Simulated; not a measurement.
# The cost of calculations on Au3H3

Au3H3 has 6 atoms, and is taken here with a charge of +1 and with spin multiplicity 4, which need not be its ground state. A run at the CCSD(T)/def2-SVP level (111 basis functions) needed 2.6 min, on 4 threads of an Arm Neoverse V2, building on an earlier run. Every run below took under five minutes.

Neighbour distances: Au–Au 2.73 Å, Au–H 1.59 to 1.76 Å. Single points, run with an electronic-structure code. Settings: unrestricted; no search from other starts; core potential; started from an earlier run. Each one ran with 4 threads of an Arm Neoverse V2.

| Method | Basis | Energy (hartree) | Correlation energy (hartree) | Wall time | Notes |
| --- | --- | --- | --- | --- | --- |
| PBE-D4 | def2-TZVP (138 functions) | −408.75962 | – | 2.8 s |  |
| revPBE-D4 | def2-TZVP (138 functions) | −408.91096 | – | 2.7 s |  |
| r²SCAN-D4 | def2-TZVP (138 functions) | −408.80896 | – | 6.0 s |  |
| HF | def2-TZVP (138 functions) | −405.75785 | – | 1.7 s |  |
| BHLYP-D4 | def2-TZVP (138 functions) | −408.20556 | – | 4.8 s |  |
| PBE0-D4 | def2-TZVP (138 functions) | −408.60927 | – | 4.0 s |  |
| r²SCAN0-D4 | def2-TZVP (138 functions) | −408.61577 | – | 7.0 s |  |
| MP2 | def2-TZVP (138 functions) | −407.02696 | −1.26911 | 2.5 s | no frozen orbitals |
| RPA@PBE | def2-TZVP (138 functions) | −407.37152 | −1.71691 | 6.0 s | no frozen orbitals |
| CCSD(T) | def2-SVP (111 functions) | −406.78070 | −1.05091 | 2.6 min | no frozen orbitals |

No ratio to PBE-D4/def2-TZVP is drawn for the higher levels, because of different settings or a start from an earlier run.

The CCSD(T)/def2-SVP run was launched with `dft run in.yaml --threads 4 --pin off --events-out ev --progress --plain --max-ram 3916MiB`.

Each time is the wall time of a single run on a host shared with other jobs, which makes it rough. The program was a development build of December 2026, and later builds may differ in speed. The results hold for the settings shown, and need not be converged.
